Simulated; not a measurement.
# How long does CCSD(T) take for ZnH2SO?

ZnH2SO (SMILES [OH][Zn][SH]) has 5 atoms, and is taken here as neutral and with spin multiplicity 1. A run at the CCSD(T)/def2-QZVPP level (287 basis functions) needed 3.9 s, on one NVIDIA H100 GPU and 2 threads of an AMD EPYC 7R13 (Zen 3). Every run below took under ten seconds.

Neighbour distances: Zn–S 2.15 Å, Zn–O 1.77 Å, S–H 1.34 Å, O–H 0.96 Å. Single points, run with an electronic-structure code.

| Method | Basis | Energy (hartree) | Correlation energy (hartree) | HOMO–LUMO gap (eV) | Dipole (D) | Wall time | Hardware | Notes |
| --- | --- | --- | --- | --- | --- | --- | --- | --- |
| LDA | def2-TZVPP (165 functions) | −2249.31001 | – | 4.36 | – | 1.2 s | 2 threads, AMD EPYC 7R13 (Zen 3) |  |
| BLYP-D4 | def2-TZVPP (165 functions) | −2254.19688 | – | 4.27 | – | 1.7 s | 2 threads, AMD EPYC 7R13 (Zen 3) |  |
| B97M-V | def2-TZVPP (165 functions) | −2253.63427 | – | 4.83 | – | 4.8 s | 2 threads, AMD EPYC 7R13 (Zen 3) |  |
| r²SCAN-D4 | def2-TZVPP (165 functions) | −2254.04106 | – | 5.02 | 1.48 | 3.6 s | 2 threads, AMD EPYC 7R13 (Zen 3) | also forces |
| HSE06-D4 | def2-TZVPP (165 functions) | −2253.63808 | – | 5.73 | – | 2.4 s | 2 threads, AMD EPYC 7R13 (Zen 3) |  |
| LC-ωPBE | def2-TZVPP (165 functions) | −2253.73135 | – | 11.31 | – | 2.2 s | 2 threads, AMD EPYC 7R13 (Zen 3) |  |
| PBE0-D4 | def2-TZVPP (165 functions) | −2253.65046 | – | 6.50 | – | 2.1 s | 2 threads, AMD EPYC 7R13 (Zen 3) |  |
| B2PLYP | def2-TZVPP (165 functions) | −2253.66383 | – | – | – | 3.8 s | 2 threads, AMD EPYC 7R13 (Zen 3) | 15 frozen orbitals |
| RPA@PBE | def2-TZVPP (165 functions) | −2252.70276 | −1.30735 | – | – | 3.2 s | 2 threads, AMD EPYC 7R13 (Zen 3) | 15 frozen orbitals |
| CCSD(T) | def2-TZVPP (165 functions) | −2252.39401 | −0.93283 | – | – | 2.8 s | 1 × NVIDIA H100 + 2 threads, AMD EPYC 7R13 (Zen 3) | 15 frozen orbitals |
| CCSD(T) | def2-QZVPP (287 functions) | −2252.52399 | −1.00444 | – | – | 3.9 s | 1 × NVIDIA H100 + 2 threads, AMD EPYC 7R13 (Zen 3) | 15 frozen orbitals |

With matching settings and hardware, HSE06-D4/def2-TZVPP took about 0.49 times as long as B97M-V/def2-TZVPP. A ratio under one can come from fewer iterations or a quieter host. No ratio to B97M-V/def2-TZVPP is drawn for the other higher levels, because of different hardware or settings or possibly different loads on the hosts.

Neighbour distances: Zn–S 2.15 Å, Zn–O 1.77 Å, S–H 1.34 Å, O–H 0.96 Å. The geometry need not be a minimum. Single points, run with an electronic-structure code. Hardware for each run: 8 threads of an Arm Neoverse V1.

| Method | Basis | Energy (hartree) | Correlation energy (hartree) | Wall time | Notes |
| --- | --- | --- | --- | --- | --- |
| PBE-D4 | def2-TZVPP (165 functions) | −2253.60331 | – | 0.70 s |  |
| MP2 | def2-QZVPP (287 functions) | −2252.52318 | −1.00363 | 3.4 s | 15 frozen orbitals |

No cost ratio is given, since the runs differ in settings.

The CCSD(T)/def2-QZVPP run was launched with `dft run in.yaml --threads 2 --pin off --events-out ev --progress --plain --max-ram 22528MiB --backend cuda --devices 0, --max-vram 18GiB`.

Each time is the wall time of a single run on a host shared with other jobs, which makes it rough. Other jobs may have used the GPU too. The program was a development build of December 2026, and later builds may differ in speed. Unless noted, its times include a search for a lower state from other starts. Results belong to these settings; their convergence is not shown here.
